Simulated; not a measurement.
# How long does MP2 take for Ga4Te5?

Ga4Te5 has 9 atoms, and is taken here as neutral and with spin multiplicity 1. A run at the MP2/def2-SVP level (258 basis functions) finished in 11 s, on 4 threads of an AMD EPYC 9R45 (Zen 5), building on an earlier run. Every run below took under a minute.

Neighbour distances: Ga–Te 2.51 to 2.79 Å. Single points, computed with an electronic-structure code. Settings: def2-SVP (258 functions); no search from other starts; core potential; started from an earlier run. Each run used 4 threads of an AMD EPYC 9R45 (Zen 5).
- PBE-D4: 2.4 s; energy −9037.77469 hartree, HOMO–LUMO gap 1.08 eV
- r²SCAN-D4: 5.5 s; energy −9039.43202 hartree, HOMO–LUMO gap 1.16 eV
- PBE0-D4 (also forces): 11 s; energy −9038.00129 hartree, HOMO–LUMO gap 2.00 eV, dipole 1.97 D
- MP2 (56 frozen orbitals): 11 s; energy −9028.75999 hartree, correlation energy −1.45871 hartree

No ratio to PBE-D4 is drawn for r²SCAN-D4, PBE0-D4 or MP2, because of different settings or a start from an earlier run.

The MP2 run was launched with `dft run in.yaml --threads 4 --pin off --events-out ev --progress --plain --max-ram 6963MiB`.

Each time is the wall time of a single run on a shared host, where other jobs can slow it. The times of the program are those of a development build of December 2026. The results hold for the settings shown, and need not be converged.
